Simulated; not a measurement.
# What r²SCAN and CCSD(T) cost for AlSiHO3

AlSiHO3 (SMILES O=[Si+][O][Al][OH]) has 6 atoms, and is taken here with a charge of +1 and with spin multiplicity 2. A run at the CCSD(T)/def2-SVP level (83 basis functions) took 22 s, on 1 thread of an Intel Xeon Platinum 8259CL (Cascade Lake). Every run below took under a minute.

Neighbour distances: Si–O 1.51 to 1.56 Å, Al–O 1.68 to 1.82 Å, O–H 0.97 Å. Single points, run with an electronic-structure code. Settings: unrestricted. Each one ran with 1 thread of an Intel Xeon Platinum 8259CL (Cascade Lake).

| Method | Basis | Energy (hartree) | Correlation energy (hartree) | Wall time | Notes |
| --- | --- | --- | --- | --- | --- |
| MP2 | def2-TZVPP (191 functions) | −756.82295 | −0.85808 | 28 s | 13 frozen orbitals |
| CCSD(T) | def2-SVP (83 functions) | −756.18367 | −0.70830 | 22 s | 13 frozen orbitals |

No cost ratio is given, since the runs differ in settings.

Another geometry was used too. Neighbour distances: Si–O 1.48 to 1.54 Å, Al–O 1.62 to 1.93 Å, O–H 0.95 Å. Single point, computed with an electronic-structure code. Settings: def2-SVP (83 functions); unrestricted; no search from other starts. r²SCAN-D4 took 4.2 s on 1 thread of an Intel Xeon Platinum 8259CL (Cascade Lake). Result: energy −757.46228 hartree.

The CCSD(T)/def2-SVP run was launched with `dft run input.yaml --threads 1 --pin off --max-ram 2610MiB --events-out events.jsonl --progress --plain --runs-dir runs`.

Each time is the wall time of a single run on a shared host, where other jobs can slow it. The program was a development build of December 2026, and later builds may differ in speed. Unless noted, its times include a search for a lower state from other starts. The results hold for the settings shown, and need not be converged.
